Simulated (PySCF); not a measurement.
# How long does TPSSh take for YbSF?

YbSF has 3 atoms, and is taken here as neutral and with spin multiplicity 1. A run at the TPSSh level (65 basis functions) needed 2.7 s in PySCF, on 2 threads of an Intel Xeon Platinum 8488C (Sapphire Rapids), building on an earlier run. Every run below took under ten seconds.

Neighbour distances: Yb–S 2.30 Å, Yb–F 1.96 Å. Single points with forces, run with PySCF 2.14.0. Settings: Yb lcecp-1-SVP with ECP59, S def2-SVP, F def2-SVP (65 functions); density fitting; 13 f electrons in the core, outside the multiplicity; started from an earlier run. Each run used 2 threads of an Intel Xeon Platinum 8488C (Sapphire Rapids).
- HF: 0.90 s; energy −535.84162 hartree, HOMO–LUMO gap 7.09 eV, dipole 9.54 D
- TPSSh: 2.7 s; energy −537.35226 hartree, HOMO–LUMO gap 2.28 eV, dipole 7.73 D

No cost ratio is given, because of a start from an earlier run.

The TPSSh run was launched with `OMP_NUM_THREADS=2 python run.py`.

Times are wall-clock times, each measured once on a shared host, where other jobs can slow it. Results belong to these settings; their convergence is not shown here.
